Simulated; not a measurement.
# What HF and r²SCAN cost for SiNH6O2

SiNH6O2 (SMILES [NH3+][SiH]([O-])[OH2+]) has 10 atoms, and is taken here with a charge of +1 and with spin multiplicity 1. A run at the r²SCAN-D4/def2-SVP level (90 basis functions) took 1.9 s, on 2 threads of an Intel Xeon Platinum 8259CL (Cascade Lake).

Neighbour distances include: Si–O 1.50 to 2.02 Å, Si–N 1.93 Å, Si–H 1.44 Å, O–H 0.97 Å. Single points, run with an electronic-structure code. Each one ran with 2 threads of an Intel Xeon Platinum 8259CL (Cascade Lake).
- r²SCAN-D4 (def2-SVP, 90 functions; no search from other starts): 1.9 s; energy −497.71059 hartree, HOMO–LUMO gap 6.35 eV
- HF (STO-3G, 30 functions): 0.30 s; energy −490.31543 hartree

No cost ratio is given, since the runs differ in settings.

The r²SCAN-D4/def2-SVP run was launched with `dft run input.yaml --threads 2 --pin off --max-ram 4350MiB --events-out events.jsonl --progress --plain --runs-dir runs`.

Times are wall-clock times, each measured once on a host shared with other jobs, which makes it rough. The program was a development build of December 2026, and later builds may differ in speed. Unless noted, its times include a search for a lower state from other starts. The results hold for the settings shown, and need not be converged.
